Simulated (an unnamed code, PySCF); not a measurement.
How long does PBE0 take for C7H4OS?

C7H4OS (SMILES C#Cc1coccc1=S) has 13 atoms, and is taken here as neutral and with spin multiplicity 1. An NMR calculation at the PBE0/pcSseg-1 level (180 basis functions) finished in 50 s in PySCF, on 1 thread of an Arm Neoverse N1.

Neighbour distances: C–S 1.65 Å, C–O 1.34 to 1.35 Å, C–C 1.20 to 1.45 Å, C–H 1.05 to 1.08 Å. Single points, computed with the unnamed code. Hardware for each run: 4 threads of an Arm Neoverse V2.

Method     Basis                     Energy (hartree)  Notes
r²SCAN-D4  def2-SVP (150 functions)  −741.86272        no search from other starts
HF         STO-3G (53 functions)     −731.01225

Another geometry was used too. Neighbour distances: C–S 1.65 Å, C–O 1.34 Å, C–C 1.20 to 1.45 Å, C–H 1.05 to 1.08 Å. NMR calculation with field gradients and a triplet excitation, computed with PySCF 2.14.0 (with in-house routines). Settings: pcSseg-1 (180 functions); density fitting. PBE0 took 50 s on 1 thread of an Arm Neoverse N1. Result: mean C shielding 49.5 ppm, mean H shielding 25.29 ppm, HOMO–LUMO gap 3.88 eV.

The r²SCAN-D4/def2-SVP run was launched with:
    dft run input.yaml --threads 4 --pin off --max-ram 7830MiB --events-out events.jsonl --progress --plain --runs-dir runs

Each time is the wall time of a single run on a shared host, where other jobs can slow it. The results hold for the settings shown, and need not be converged.
